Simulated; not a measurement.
GaP2H: results and run times by method

GaP2H has 4 atoms, and is taken here as neutral and with spin multiplicity 5, which need not be its ground state. A run at the CCSDT(Q)/cc-pVDZ level (68 basis functions) needed 90 s, on 1 thread of an Arm Neoverse V2. Every run below took under five minutes.

Neighbour distances: Ga–P 2.39 Å, P–P 1.99 Å, Ga–H 1.62 Å. Single points, run with an electronic-structure code. Settings: cc-pVDZ (68 functions); unrestricted. Hardware for each run: 1 thread of an Arm Neoverse V2.

Method    Energy (hartree)  Correlation energy (hartree)  Dipole (D)  Wall time  Notes
LDA       −2602.41037       –                             –           8.0 s
PBE       −2607.37194       –                             –           17 s
r²SCAN    −2607.91763       –                             1.13        34 s       also forces
HF        −2605.18181       –                             –           5.0 s
B3LYP     −2608.06125       –                             –           6.5 s
PBE0      −2607.47279       –                             1.15        7.5 s      also forces
ωB97M-V   −2607.82811       –                             1.10        66 s       also forces
PBE-QIDH  −2606.87370       –                             –           13 s       24 frozen orbitals
RPA@PBE   −2605.56740       −0.42894                      –           29 s       24 frozen orbitals
CCSD(T)   −2605.44795       −0.26615                      –           30 s       24 frozen orbitals; also forces
CCSDT(Q)  −2605.45030       −0.26848                      –           90 s       24 frozen orbitals

No ratio to PBE is drawn for the higher levels, because of different settings or searches for a lower state. CCSDT(Q) lies 2.35 millihartree below CCSD(T).

The CCSDT(Q) run was launched with:
    dft run in.yaml --threads 1 --pin off --events-out ev --progress --plain --max-ram 2393MiB

Times are wall-clock times, each measured once on a host shared with other jobs, which makes it rough. The program was a development build of December 2026, and later builds may differ in speed. Unless noted, its times include a search for a lower state from other starts. Results belong to these settings; their convergence is not shown here.
